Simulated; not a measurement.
# CH5AlB at 6 levels of theory: results, times and hardware

CH5AlB has 8 atoms, and is taken here as neutral and with spin multiplicity 2. A run at the CCSD(T)/def2-TZVPP level (174 basis functions) needed 54 s, on 2 threads of an Arm Neoverse V2. Every run below took under a minute.

Neighbour distances include: Al–C 1.94 Å, B–C 1.49 Å, Al–H 1.58 to 1.59 Å, C–H 1.09 Å. Single points, run with an electronic-structure code. Settings: def2-TZVPP (174 functions); unrestricted. Each one ran with 2 threads of an Arm Neoverse V2.

| Method | Energy (hartree) | Correlation energy (hartree) | Wall time | Notes |
| --- | --- | --- | --- | --- |
| PBE-D4 | −308.08663 | – | 2.2 s |  |
| r²SCAN-D4 | −308.26064 | – | 4.8 s |  |
| B3LYP-D4 | −308.37688 | – | 2.6 s |  |
| PBE0-D4 | −308.12709 | – | 2.9 s |  |
| ωB97M-V | −308.26637 | – | 9.5 s |  |
| CCSD(T) | −307.72762 | −0.38105 | 54 s | 7 frozen orbitals |

No ratio to PBE-D4 is drawn for the higher levels, because of different settings or searches for a lower state.

The CCSD(T) run was launched with `dft run in.yaml --threads 2 --pin off --events-out ev --progress --plain --max-ram 4352MiB`.

Times are wall-clock times, each measured once on a host shared with other jobs, which makes it rough. The times of the program are those of a development build of December 2026. Unless noted, its times include a search for a lower state from other starts. The results hold for the settings shown, and need not be converged.
